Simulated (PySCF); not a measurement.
# The cost of calculations on ThSeO

ThSeO has 3 atoms, and is taken here as neutral and with spin multiplicity 1. A run at the B3LYP level (133 basis functions) needed 3.7 s in PySCF, on 4 threads of an Arm Neoverse V2, building on an earlier run. Every run below took under ten seconds.

Neighbour distances: Th–Se 2.60 Å, Th–O 1.87 Å. Single points with forces, run with PySCF 2.14.0. Settings: Th Stuttgart RSC 1997 with ECP60, O def2-SVP, Se def2-SVP (133 functions); density fitting; started from an earlier run. Hardware for each run: 4 threads of an Arm Neoverse V2.

| Method | Energy (hartree) | HOMO–LUMO gap (eV) | Dipole (D) | Wall time |
| --- | --- | --- | --- | --- |
| BLYP | −2884.16655 | 1.30 | 6.95 | 4.2 s |
| HF | −2880.60954 | 6.85 | 9.88 | 2.8 s |
| B3LYP | −2884.29338 | 2.51 | 7.67 | 3.7 s |
| CAM-B3LYP | −2884.24225 | 4.76 | 8.34 | 5.5 s |

No ratio to BLYP is drawn for B3LYP or CAM-B3LYP, because of a start from an earlier run.

The B3LYP run was launched with `OMP_NUM_THREADS=4 python run.py`.

Each time is the wall time of a single run on a host shared with other jobs, which makes it rough. Results belong to these settings; their convergence is not shown here.
